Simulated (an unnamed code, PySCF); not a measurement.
# C6H6N2Si: results and run times by method

C6H6N2Si (SMILES CC#CC([SiH3])(C#N)C#N) has 15 atoms, and is taken here as neutral and with spin multiplicity 1.

Neighbour distances include: Si–C 1.95 Å, C–N 1.14 Å, C–C 1.20 to 1.45 Å, Si–H 1.46 Å. Single points, run with the unnamed code. Hardware for each run: 4 threads of an AMD EPYC 9R45 (Zen 5).
- r²SCAN-D4 (def2-SVP, 160 functions; no search from other starts): 0.74 s; energy −630.54244 hartree
- HF (STO-3G, 55 functions): 0.12 s; energy −620.89142 hartree

Neighbour distances include: Si–C 1.95 Å, C–N 1.14 Å, C–C 1.20 to 1.45 Å, Si–H 1.46 Å. NMR calculation, computed with PySCF 2.14.0 (with in-house routines). Settings: pcSseg-1 (190 functions); density fitting; continuum solvent, acetonitrile; B3LYP. Result: mean C shielding 112.9 ppm, mean H shielding 28.43 ppm, HOMO–LUMO gap 7.06 eV.

The r²SCAN-D4/def2-SVP run was launched with `dft run input.yaml --threads 4 --pin off --max-ram 7830MiB --events-out events.jsonl --progress --plain --runs-dir runs`.

Each time is the wall time of a single run on a host shared with other jobs, which makes it rough. The unnamed code was a development build of December 2026, and later builds may differ in speed. Unless noted, its times include a search for a lower state from other starts. Results belong to these settings; their convergence is not shown here.
